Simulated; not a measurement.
# Si2H2SO: results and run times by method

Si2H2SO (SMILES [SiH]O[SiH]=S) has 6 atoms, and is taken here as neutral and with spin multiplicity 1. A run at the r²SCAN-D4/def2-SVP level (78 basis functions) took 1.3 s, on 2 threads of an Intel Xeon Platinum 8488C (Sapphire Rapids). Every run below took under ten seconds.

Neighbour distances: Si–S 1.98 Å, Si–O 1.60 to 1.65 Å, Si–H 1.44 to 1.49 Å. Single points, computed with an electronic-structure code. Hardware for each run: 2 threads of an Intel Xeon Platinum 8488C (Sapphire Rapids).
- r²SCAN-D4 (def2-SVP, 78 functions; no search from other starts): 1.3 s; energy −1053.15189 hartree
- HF (STO-3G, 34 functions): 0.18 s; energy −1039.33620 hartree

No ratio is drawn from the two times, since the runs differ in settings.

The r²SCAN-D4/def2-SVP run was launched with `dft run input.yaml --threads 2 --pin off --max-ram 4350MiB --events-out events.jsonl --progress --plain --runs-dir runs`.

Times are wall-clock times, each measured once on a shared host, where other jobs can slow it. The times of the program are those of a development build of December 2026. Unless noted, its times include a search for a lower state from other starts. The results hold for the settings shown, and need not be converged.
